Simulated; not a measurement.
# HgIn2Te4 at 2 levels of theory: results, times and hardware

The system is a crystal of composition HgIn2Te4. A relaxation of cell and atoms at the r²SCAN+rVV10 level (7 atoms, 4×4×4 k mesh) finished in 2.7 min, on 2 threads of an AMD EPYC 7R13 (Zen 3). Every run below took under five minutes.

Starting cell: 7 atoms, space group P-42m, edges of 6.571, 6.571 and 5.315 Å, angles of 90°, 32.79 Å³ per atom. Relaxation of cell and atoms, run with an electronic-structure code. Further output: fields on a grid. Settings: plane waves to 500 eV with PAW; a 4×4×4 k mesh; no spin polarisation. r²SCAN+rVV10 took 2.7 min on 2 threads of an AMD EPYC 7R13 (Zen 3). Result: relaxed volume 33.99 Å³/atom, no gap.

Starting cell: 14 atoms, space group P1, edges of 6.679, 6.613 and 10.560 Å, angles of 92.1°, 89.3° and 89.9°, 33.29 Å³ per atom. Relaxation of cell and atoms, run with an electronic-structure code. Further output: fields on a grid. Settings: plane waves to 420 eV with PAW; a 4×4×2 k mesh; no spin polarisation. PBEsol took 14 s on one NVIDIA H100 GPU and 2 threads of an AMD EPYC 7R13 (Zen 3). Result: relaxed volume 32.69 Å³/atom, no gap.

The r²SCAN+rVV10 run was launched with `dft run input.yaml --threads 2 --pin off --max-ram 20275MiB --backend cpu --events-out ev --progress --plain --runs-dir out`.

Times are wall-clock times, each measured once on a shared host, where other jobs can slow it. Other jobs may have used the GPU too. The program was a development build of December 2026, and later builds may differ in speed. Results belong to these settings; their convergence is not shown here.
